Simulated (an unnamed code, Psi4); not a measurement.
# What PBE and CCSD(T) cost for KNH2

KNH2 has 4 atoms, and is taken here with a charge of +1 and with spin multiplicity 2. A run at the CCSD(T)/def2-TZVP level (76 basis functions) needed 19 s in the unnamed code, on 1 thread of an Arm Neoverse V2. Every run below took under five minutes.

Neighbour distances: K–N 2.39 Å, N–H 1.02 Å. Single points, computed with the unnamed code. Settings: unrestricted.

| Method | Basis | Energy (hartree) | Correlation energy (hartree) | Wall time | Hardware | Notes |
| --- | --- | --- | --- | --- | --- | --- |
| PBE | def2-TZVP (76 functions) | −655.37659 | – | 6.0 s | 1 thread, Arm Neoverse V2 |  |
| SVWN5 | def2-TZVP (76 functions) | −653.45783 | – | 3.3 s | 1 thread, Arm Neoverse V2 |  |
| r²SCAN | def2-TZVP (76 functions) | −655.60421 | – | 15 s | 1 thread, Arm Neoverse V2 |  |
| HF | def2-TZVP (76 functions) | −654.60871 | – | 1.6 s | 1 thread, Arm Neoverse V2 |  |
| HSE06 | def2-TZVP (76 functions) | −655.42232 | – | 8.7 s | 1 thread, Arm Neoverse V2 |  |
| PBE0 | def2-TZVP (76 functions) | −655.43363 | – | 7.5 s | 1 thread, Arm Neoverse V2 |  |
| ωB97M-V | def2-TZVP (76 functions) | −655.61654 | – | 81 s | 1 thread, Arm Neoverse V2 |  |
| B2PLYP | def2-TZVP (76 functions) | −655.47432 | – | 9.3 s | 1 thread, Arm Neoverse V2 | 6 frozen orbitals |
| MP2 | def2-TZVP (76 functions) | −654.94095 | −0.33224 | 1.8 s | 1 thread, Arm Neoverse V2 | 6 frozen orbitals |
| RPA@PBE | def2-TZVP (76 functions) | −655.14484 | −0.54785 | 8.7 s | 1 thread, Arm Neoverse V2 | 6 frozen orbitals |
| CCSD(T) | def2-TZVP (76 functions) | −654.97670 | −0.36799 | 19 s | 1 thread, Arm Neoverse V2 | 6 frozen orbitals |
| CCSDT | STO-3G (20 functions) | −647.95310 | −0.06390 | 1.1 s | 1 thread, Arm Neoverse V1 | 6 frozen orbitals |
| CCSDT(Q) | STO-3G (20 functions) | −647.95308 | −0.06387 | 1.5 s | 1 thread, Arm Neoverse V1 | 6 frozen orbitals |
| CCSDTQ | STO-3G (20 functions) | −647.95307 | −0.06387 | 69 s | 1 thread, Arm Neoverse V1 | 6 frozen orbitals |
| full CI | STO-3G (20 functions) | −647.95306 | – | 1.9 min | 1 thread, Arm Neoverse V1 | 6 frozen orbitals |

No ratio to PBE/def2-TZVP is drawn for the higher levels, because of different hardware or settings or searches for a lower state. MP2/def2-TZVP gives 90 % of the correlation energy of CCSD(T)/def2-TZVP.

The geometry is the same as above. Single points, computed with Psi4 1.11. Settings: def2-TZVP (76 functions); unrestricted. Each run used 1 thread of an Intel Xeon Platinum 8488C (Sapphire Rapids).

| Method | Energy (hartree) | Correlation energy (hartree) | Notes |
| --- | --- | --- | --- |
| PBE | −655.37659 | – | also forces |
| HF | −654.60871 | – |  |
| MP2 | −654.94095 | −0.33224 | 6 frozen orbitals |
| CCSD(T) | −654.97670 | −0.36799 | 6 frozen orbitals |

MP2 gives 90 % of the correlation energy of CCSD(T).

The CCSD(T)/def2-TZVP (unnamed code) run was launched with `dft run run.yaml --threads 1 --pin off --max-ram 2610MiB --events-out events.jsonl --progress --plain --runs-dir runs`.

Times are wall-clock times, each measured once on a shared host, where other jobs can slow it. The unnamed code was a development build of December 2026, and later builds may differ in speed. Unless noted, its times include a search for a lower state from other starts. Results belong to these settings; their convergence is not shown here.
